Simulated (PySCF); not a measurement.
# C8H12BF at 2 levels of theory: results, times and hardware

C8H12BF (SMILES CC#CC1CCB(F)C1C) has 22 atoms, and is taken here as neutral and with spin multiplicity 1. A run at the PBE0/def2-SVP level (200 basis functions) took 18 s in PySCF, on 1 thread of an Arm Neoverse V1. Every run below took under a minute.

Neighbour distances: B–F 1.32 Å, C–C 1.20 to 1.55 Å, B–C 1.58 to 1.59 Å, C–H 1.09 to 1.10 Å. Single point, computed with PySCF 2.14.0 (with in-house routines). Settings: def2-SVP (200 functions); density fitting. PBE0 took 18 s on 1 thread of an Arm Neoverse V1. Result: energy −435.95302 hartree, HOMO–LUMO gap 7.04 eV, dipole 1.08 D.

The geometry is the same as above. NMR calculation, computed with PySCF 2.14.0 (with in-house routines). Settings: 6-31G* (164 functions); density fitting. KT2 took 45 s on 1 thread of an Arm Neoverse V1. Result: mean C shielding 159.6 ppm, mean H shielding 30.68 ppm, HOMO–LUMO gap 4.77 eV.

Times are wall-clock times, each measured once on a host shared with other jobs, which makes it rough. The results hold for the settings shown, and need not be converged.
